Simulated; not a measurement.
# The cost of calculations on C3H4F2S

C3H4F2S (SMILES FCC1(F)CS1) has 10 atoms, and is taken here as neutral and with spin multiplicity 1. A run at the CCSD(T)/def2-SVP level (108 basis functions) finished in 12 s, on 2 threads of an Intel Xeon. Every run below took under a minute.

Neighbour distances: C–S 1.79 to 1.82 Å, C–F 1.35 to 1.36 Å, C–C 1.47 to 1.51 Å, C–H 1.10 Å. Single points, run with an electronic-structure code. Each run used 2 threads of an Intel Xeon.
- MP2 (def2-TZVPP, 253 functions; 10 frozen orbitals): 8.4 s; energy −713.60746 hartree, correlation energy −1.16441 hartree
- CCSD(T) (def2-SVP, 108 functions; 10 frozen orbitals): 12 s; energy −712.89449 hartree, correlation energy −0.97129 hartree

No ratio is drawn from the two times, since the runs differ in settings.

Another geometry was used too. Neighbour distances: C–S 1.80 to 1.81 Å, C–F 1.36 Å, C–C 1.48 to 1.52 Å, C–H 1.08 to 1.10 Å. Single point, run with an electronic-structure code. Settings: def2-SVP (108 functions); no search from other starts. r²SCAN-D4 took 3.3 s on 2 threads of an Intel Xeon. Result: energy −714.02079 hartree.

The CCSD(T)/def2-SVP run was launched with `dft run input.yaml --threads 2 --pin off --max-ram 4350MiB --events-out events.jsonl --progress --plain --runs-dir runs`.

Times are wall-clock times, each measured once on a shared host, where other jobs can slow it. The program was a development build of December 2026, and later builds may differ in speed. Unless noted, its times include a search for a lower state from other starts. Results belong to these settings; their convergence is not shown here.
